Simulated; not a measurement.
# InSiO2Cl at 2 levels of theory: results, times and hardware

InSiO2Cl (SMILES Cl[Si]12[O][In]1[O]2) has 5 atoms, and is taken here as neutral and with spin multiplicity 3, which need not be its ground state. A run at the PBE0/def2-TZVPD level (225 basis functions) finished in 70 s, on 1 thread of an AMD EPYC (Zen 3). Every run below took under five minutes.

Neighbour distances: In–Si 2.84 Å, In–O 2.43 Å, Si–Cl 2.04 Å, Si–O 1.59 Å. Single point, run with an electronic-structure code. Settings: def2-TZVPD (225 functions); unrestricted; core potential. PBE0 took 70 s on 1 thread of an AMD EPYC (Zen 3). Result: energy −1089.98557 hartree.

Another geometry was used too. Neighbour distances: In–Si 2.89 Å, In–O 2.47 Å, Si–Cl 1.98 Å, Si–O 1.55 Å. Single point, run with an electronic-structure code. Settings: def2-SVP (90 functions); unrestricted; no search from other starts; core potential. r²SCAN-D4 took 13 s on 1 thread of an AMD EPYC (Zen 3). Result: energy −1089.89606 hartree.

The PBE0/def2-TZVPD run was launched with `dft run input.yaml --threads 1 --pin off --max-ram 2610MiB --events-out events.jsonl --progress --plain --runs-dir runs`.

Each time is the wall time of a single run on a shared host, where other jobs can slow it. The program was a development build of December 2026, and later builds may differ in speed. Unless noted, its times include a search for a lower state from other starts. The results hold for the settings shown, and need not be converged.
